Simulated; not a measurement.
# C4H4O2Se: results and run times by method

C4H4O2Se (SMILES O=COC1=C[Se]C1) has 11 atoms, and is taken here as neutral and with spin multiplicity 1. A run at the r²SCAN-D4/def2-SVP level (136 basis functions) needed 1.9 s, on 4 threads of an Arm Neoverse V1. Every run below took under ten seconds.

Neighbour distances: C–Se 1.91 to 1.99 Å, C–O 1.19 to 1.37 Å, C–C 1.34 to 1.49 Å, C–H 1.07 to 1.10 Å. Single points, run with an electronic-structure code. Each one ran with 4 threads of an Arm Neoverse V1.
- r²SCAN-D4 (def2-SVP, 136 functions; no search from other starts): 1.9 s; energy −2706.09389 hartree
- HF (STO-3G, 52 functions): 0.24 s; energy −2673.11679 hartree

No cost ratio is given, since the runs differ in settings.

The r²SCAN-D4/def2-SVP run was launched with `dft run input.yaml --threads 4 --pin off --max-ram 7830MiB --events-out events.jsonl --progress --plain --runs-dir runs`.

Times are wall-clock times, each measured once on a shared host, where other jobs can slow it. The program was a development build of December 2026, and later builds may differ in speed. Unless noted, its times include a search for a lower state from other starts. The results hold for the settings shown, and need not be converged.
